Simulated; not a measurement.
Timings for BSiF: PBE, CCSDT(Q) and more

BSiF has 3 atoms, and is taken here with a charge of +1 and with spin multiplicity 4, which need not be its ground state. A run at the CCSDT(Q)/cc-pVTZ level (94 basis functions) needed 19 s, on one NVIDIA H100 GPU and 2 threads of an AMD EPYC 7R13 (Zen 3). Every run below took under a minute.

Neighbour distances: B–Si 1.90 Å, B–F 1.28 Å. Single points, run with an electronic-structure code. Settings: unrestricted.

Method    Basis                       Energy (hartree)  Correlation energy (hartree)  Wall time  Hardware                                            Notes
LDA       cc-pVTZ (94 functions)      −411.74924        –                             1.3 s      1 × NVIDIA H100 + 2 threads, AMD EPYC 7R13 (Zen 3)
PBE       cc-pVTZ (94 functions)      −413.54453        –                             1.2 s      1 × NVIDIA H100 + 2 threads, AMD EPYC 7R13 (Zen 3)
r²SCAN    cc-pVTZ (94 functions)      −413.74546        –                             1.9 s      1 × NVIDIA H100 + 2 threads, AMD EPYC 7R13 (Zen 3)
HF        cc-pVTZ (94 functions)      −412.76028        –                             1.2 s      1 thread, AMD EPYC 7R13 (Zen 3)
B3LYP     cc-pVTZ (94 functions)      −413.83774        –                             2.2 s      1 × NVIDIA H100 + 2 threads, AMD EPYC 7R13 (Zen 3)
PBE0      cc-pVTZ (94 functions)      −413.57009        –                             2.0 s      1 × NVIDIA H100 + 2 threads, AMD EPYC 7R13 (Zen 3)
ωB97M-V   cc-pVTZ (94 functions)      −413.76724        –                             3.1 s      1 × NVIDIA H100 + 2 threads, AMD EPYC 7R13 (Zen 3)
B2PLYP    cc-pVTZ (94 functions)      −413.62535        –                             2.5 s      1 × NVIDIA H100 + 2 threads, AMD EPYC 7R13 (Zen 3)  7 frozen orbitals
RPA@PBE   cc-pVTZ (94 functions)      −413.34690        −0.62591                      1.6 s      1 × NVIDIA H100 + 2 threads, AMD EPYC 7R13 (Zen 3)  7 frozen orbitals
CCSD(T)   cc-pVTZ (94 functions)      −413.15986        −0.39956                      2.6 s      1 × NVIDIA H100 + 2 threads, AMD EPYC 7R13 (Zen 3)  7 frozen orbitals
CCSD(T)   def2-QZVPP (184 functions)  −413.20343        −0.42741                      22 s       4 threads, Arm Neoverse V1                          7 frozen orbitals
CCSDT(Q)  cc-pVTZ (94 functions)      −413.16200        −0.40170                      19 s       1 × NVIDIA H100 + 2 threads, AMD EPYC 7R13 (Zen 3)  7 frozen orbitals

No ratio to PBE/cc-pVTZ is drawn for the higher levels, because of different hardware or settings or searches for a lower state. CCSDT(Q)/cc-pVTZ lies 2.14 millihartree below CCSD(T)/cc-pVTZ.

The CCSDT(Q)/cc-pVTZ run was launched with:
    dft run in.yaml --threads 2 --pin off --events-out ev --progress --plain --max-ram 16896MiB --backend cuda --devices 0, --max-vram 18GiB

Each time is the wall time of a single run on a host shared with other jobs, which makes it rough. Other jobs may have used the GPU too. The program was a development build of December 2026, and later builds may differ in speed. Unless noted, its times include a search for a lower state from other starts. Results belong to these settings; their convergence is not shown here.
